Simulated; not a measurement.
# What PBE and r²SCAN cost for Sc6As

The system is a crystal of composition Sc6As. A run at the r²SCAN level (14 atoms, 8×8×8 k mesh) took 4.0 min, on 1 thread of an Intel Xeon at 2.7 GHz. Every run below took under ten minutes.

Cell: 14 atoms, space group I4/mcm, edges of 8.300 Å, angles of 95.8°, 95.8° and 142.8°, 23.38 Å³ per atom. Single points with forces and stress, run with an electronic-structure code. Settings: an 8×8×8 k mesh; no spin polarisation. Each one ran with 1 thread of an Intel Xeon at 2.7 GHz.
- PBE (plane waves to 420 eV with PAW; also bands on a path, DOS, populations and fields on a grid): 6.3 min; no gap, pressure 0.0 GPa, largest force 0.001 eV/Å
- r²SCAN (plane waves to 500 eV with PAW): 4.0 min; no gap, pressure 0.1 GPa, largest force 0.080 eV/Å

No cost ratio is given, since the runs differ in settings.

The r²SCAN run was launched with `dft run input.yaml --threads 1 --pin off --max-ram 2560MiB --backend cpu --events-out ev --progress --plain --runs-dir out`.

Times are wall-clock times, each measured once on a shared host, where other jobs can slow it. The times of the program are those of a development build of December 2026. The results hold for the settings shown, and need not be converged.
